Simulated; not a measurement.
# How long does CCSD(T) take for C3H6BF?

C3H6BF (SMILES BC=CCF) has 11 atoms, and is taken here as neutral and with spin multiplicity 1. A run at the CCSD(T)/def2-TZVPP level (239 basis functions) finished in 1.9 min, on 4 threads of an Arm Neoverse V1.

Neighbour distances include: C–F 1.37 Å, C–C 1.34 to 1.48 Å, B–C 1.53 Å, C–H 1.09 to 1.10 Å. Single points, run with an electronic-structure code. Each run used 4 threads of an Arm Neoverse V1.

| Method | Basis | Energy (hartree) | Correlation energy (hartree) | HOMO–LUMO gap (eV) | Dipole (D) | Wall time | Notes |
| --- | --- | --- | --- | --- | --- | --- | --- |
| PBE-D4 | def2-TZVPP (239 functions) | −242.37129 | – | 4.21 | 2.24 | 2.1 s | also forces |
| r²SCAN-D4 | def2-TZVPP (239 functions) | −242.53577 | – | 4.65 | 2.23 | 3.8 s | also forces |
| B3LYP-D4 | def2-TZVPP (239 functions) | −242.69499 | – | 5.81 | 2.18 | 3.6 s | also forces |
| PBE0-D4 | def2-TZVPP (239 functions) | −242.39439 | – | 6.23 | – | 2.1 s |  |
| ωB97X-V | def2-TZVPP (239 functions) | −242.59562 | – | 10.68 | – | 5.5 s |  |
| B2PLYP | def2-TZVPP (239 functions) | −242.47989 | – | – | – | 4.2 s | 5 frozen orbitals |
| MP2 | def2-QZVPP (465 functions) | −242.18523 | −0.89708 | – | – | 19 s | 5 frozen orbitals |
| CCSD(T) | def2-TZVPP (239 functions) | −242.18687 | −0.90954 | – | – | 1.9 min | 5 frozen orbitals |

With matching settings and hardware, r²SCAN-D4/def2-TZVPP took about 1.8 times as long as PBE-D4/def2-TZVPP, and B3LYP-D4/def2-TZVPP about 1.8 times. No ratio to PBE-D4/def2-TZVPP is drawn for the other higher levels, since the runs differ in settings.

The CCSD(T)/def2-TZVPP run was launched with `dft run in.yaml --threads 4 --pin off --events-out ev --progress --plain --max-ram 10444MiB`.

Each time is the wall time of a single run on a shared host, where other jobs can slow it. The times of the program are those of a development build of December 2026. Unless noted, its times include a search for a lower state from other starts. The results hold for the settings shown, and need not be converged.
